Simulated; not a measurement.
C14H20: results and run times by method

C14H20 has 34 atoms, and is taken here as neutral and with spin multiplicity 1. A run at the CCSD(T)/def2-SVP level (296 basis functions) needed 38 s, on one NVIDIA H100 GPU and 2 threads of an AMD EPYC 7R13 (Zen 3), building on an earlier run. Every run below took under a minute.

Neighbour distances: C–C 1.54 to 1.55 Å, C–H 1.11 Å. Single points, computed with an electronic-structure code. Each run used one NVIDIA H100 GPU and 2 threads of an AMD EPYC 7R13 (Zen 3).

Method     Basis                      Energy (hartree)  Correlation energy (hartree)  HOMO–LUMO gap (eV)  Wall time  Notes
PBE-D4     def2-TZVP (554 functions)  −545.06079        –                             6.12                7.5 s      no search from other starts; density fitting; started from an earlier run
r²SCAN-D4  def2-TZVP (554 functions)  −545.45134        –                             6.92                9.5 s      no search from other starts; density fitting; started from an earlier run
HF         6-31G (166 functions)      −541.61432        –                             15.62               10 s       no search from other starts
B3LYP-D4   6-31G (166 functions)      −545.50984        –                             8.80                12 s       no search from other starts
HSE06-D4   def2-TZVP (554 functions)  −545.11757        –                             7.37                14 s       no search from other starts; density fitting; started from an earlier run
PBE0-D4    def2-TZVP (554 functions)  −545.15394        –                             –                   10 s       density fitting; also forces
B2PLYP     def2-TZVP (554 functions)  −545.23212        –                             –                   10 s       14 frozen orbitals; no search from other starts; density fitting; started from an earlier run
MP2        def2-TZVP (554 functions)  −544.32056        −2.31031                      –                   20 s       14 frozen orbitals; no search from other starts; started from an earlier run
RPA@PBE    def2-TZVP (554 functions)  −545.61112        −3.73050                      –                   22 s       14 frozen orbitals; no search from other starts; started from an earlier run
CCSD(T)    def2-SVP (296 functions)   −543.60863        −2.15583                      –                   38 s       14 frozen orbitals; no search from other starts; started from an earlier run

No ratio to PBE-D4/def2-TZVP is drawn for the higher levels, because of different settings or a start from an earlier run. A busy host probably lengthened several of these runs.

The CCSD(T)/def2-SVP run was launched with:
    dft run in.yaml --threads 2 --pin off --events-out ev --progress --plain --max-ram 32768MiB --backend cuda --devices 0, --max-vram 18GiB

Times are wall-clock times, each measured once on a host shared with other jobs, which makes it rough. Other jobs may have used the GPU too. The program was a development build of December 2026, and later builds may differ in speed. Unless noted, its times include a search for a lower state from other starts. The results hold for the settings shown, and need not be converged.
